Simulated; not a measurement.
# What PBE and CCSD(T) cost for Pd2S3

Pd2S3 has 5 atoms, and is taken here as neutral and with spin multiplicity 1. A run at the CCSD(T)/def2-TZVP level (191 basis functions) took 2.1 min, on 4 threads of an AMD EPYC 9B14, building on an earlier run. Every run below took under five minutes.

Neighbour distances: Pd–S 2.22 to 2.23 Å, S–S 2.04 Å. Single points, computed with an electronic-structure code. Settings: no search from other starts. Each one ran with 4 threads of an AMD EPYC 9B14.

| Method | Basis | Energy (hartree) | Correlation energy (hartree) | HOMO–LUMO gap (eV) | Dipole (D) | Wall time | Notes |
| --- | --- | --- | --- | --- | --- | --- | --- |
| BLYP-D4 | def2-TZVP (191 functions) | −1450.51450 | – | 0.81 | – | 2.0 s | core potential; started from an earlier run |
| PBE-D4 | def2-TZVP (191 functions) | −1450.09716 | – | 0.81 | 0.07 | 2.1 s | core potential; started from an earlier run; also forces |
| r²SCAN-D4 | def2-TZVP (191 functions) | −1450.54936 | – | 0.99 | – | 4.2 s | core potential; started from an earlier run |
| HF | STO-3G (81 functions) | −10958.16084 | – | 8.27 | – | 1.1 s |  |
| PBE0-D4 | def2-TZVP (191 functions) | −1450.08458 | – | 2.60 | – | 3.1 s | core potential; started from an earlier run |
| r²SCANh-D4 | def2-TZVP (191 functions) | −1450.48974 | – | 1.72 | – | 5.5 s | core potential; started from an earlier run |
| ωB97M-V | def2-TZVP (191 functions) | −1450.27716 | – | 6.45 | – | 8.0 s | core potential; started from an earlier run |
| RPA@PBE | def2-TZVP (191 functions) | −1448.80324 | −2.24209 | – | – | 4.2 s | 15 frozen orbitals; core potential; started from an earlier run |
| CCSD(T) | def2-TZVP (191 functions) | −1448.29863 | −1.60554 | – | – | 2.1 min | 15 frozen orbitals; core potential; started from an earlier run |

No ratio to PBE-D4/def2-TZVP is drawn for the higher levels, since the runs differ in settings.

The CCSD(T)/def2-TZVP run was launched with `dft run in.yaml --threads 4 --pin off --events-out ev --progress --plain --max-ram 4787MiB`.

Each time is the wall time of a single run on a shared host, where other jobs can slow it. The program was a development build of December 2026, and later builds may differ in speed. Results belong to these settings; their convergence is not shown here.
